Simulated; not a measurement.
# How long does CCSD(T) take for C6H5N3?

C6H5N3 (SMILES Cc1ncncc1C#N) has 14 atoms, and is taken here as neutral and with spin multiplicity 1. A run at the CCSD(T)/def2-SVP level (151 basis functions) needed 92 s, on 2 threads of an Arm Neoverse V2. Every run below took under five minutes.

Neighbour distances: C–N 1.16 to 1.34 Å, C–C 1.40 to 1.50 Å, C–H 1.10 Å. Single points, run with an electronic-structure code. Each one ran with 2 threads of an Arm Neoverse V2.
- PBE0 (def2-SVPD, 220 functions; also forces): 12 s; energy −395.15362 hartree, HOMO–LUMO gap 5.71 eV, dipole 1.95 D
- MP2 (def2-TZVPP, 349 functions; 9 frozen orbitals): 22 s; energy −395.11224 hartree, correlation energy −1.50824 hartree
- CCSD(T) (def2-SVP, 151 functions; 9 frozen orbitals): 92 s; energy −394.49570 hartree, correlation energy −1.33567 hartree

No ratio to PBE0/def2-SVPD is drawn for MP2/def2-TZVPP or CCSD(T)/def2-SVP, since the runs differ in settings.

Another geometry was used too. Neighbour distances: C–N 1.15 to 1.32 Å, C–C 1.40 to 1.49 Å, C–H 1.08 to 1.09 Å. Single point, computed with an electronic-structure code. Settings: def2-SVP (151 functions); no search from other starts. r²SCAN-D4 took 3.9 s on 2 threads of an Arm Neoverse V2. Result: energy −395.36602 hartree, HOMO–LUMO gap 3.66 eV.

The CCSD(T)/def2-SVP run was launched with `dft run input.yaml --threads 2 --pin off --max-ram 5220MiB --events-out events.jsonl --progress --plain --runs-dir runs`.

Times are wall-clock times, each measured once on a host shared with other jobs, which makes it rough. The times of the program are those of a development build of December 2026. Unless noted, its times include a search for a lower state from other starts. The results hold for the settings shown, and need not be converged.
